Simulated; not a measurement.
Ba3 at 9 levels of theory: results, times and hardware

Ba3 has 3 atoms, and is taken here with a charge of +1 and with spin multiplicity 4, which need not be its ground state. A run at the CCSD(T)/def2-TZVPP level (120 basis functions) finished in 42 s, on 4 threads of an Intel Xeon at 2.5 GHz, building on an earlier run.

Neighbour distances: Ba–Ba 4.20 to 4.21 Å. Single points, run with an electronic-structure code. Settings: unrestricted; no search from other starts; core potential; started from an earlier run. Each run used 4 threads of an Intel Xeon at 2.5 GHz.

Method     Basis                       Energy (hartree)  Correlation energy (hartree)  Wall time  Notes
PBE        def2-TZVP (120 functions)   −76.29499         –                             8.0 s
revPBE     def2-TZVP (120 functions)   −76.38043         –                             9.0 s
r²SCAN     def2-TZVP (120 functions)   −76.26062         –                             27 s
BHLYP      def2-TZVP (120 functions)   −75.98739         –                             12 s
CAM-B3LYP  def2-TZVP (120 functions)   −76.09800         –                             26 s
ωB97X-V    def2-TZVP (120 functions)   −76.15961         –                             50 s
MP2        def2-TZVP (120 functions)   −75.60233         −0.43707                      5.5 s      no frozen orbitals
RPA@PBE    def2-TZVP (120 functions)   −75.91149         −0.78544                      7.5 s      no frozen orbitals
CCSD(T)    def2-TZVPP (120 functions)  −75.68009         −0.51484                      42 s       no frozen orbitals

No ratio to PBE/def2-TZVP is drawn for the higher levels, because of different settings or a start from an earlier run. ⟨S²⟩ of the unrestricted determinant reaches 4.29, against 3.75 for a pure spin state. The T1 diagnostic reaches 0.076, so coupled cluster is less dependable here than usual.

The CCSD(T)/def2-TZVPP run was launched with:
    dft run in.yaml --threads 4 --pin off --events-out ev --progress --plain --max-ram 3916MiB

Times are wall-clock times, each measured once on a shared host, where other jobs can slow it. The program was a development build of December 2026, and later builds may differ in speed. Results belong to these settings; their convergence is not shown here.
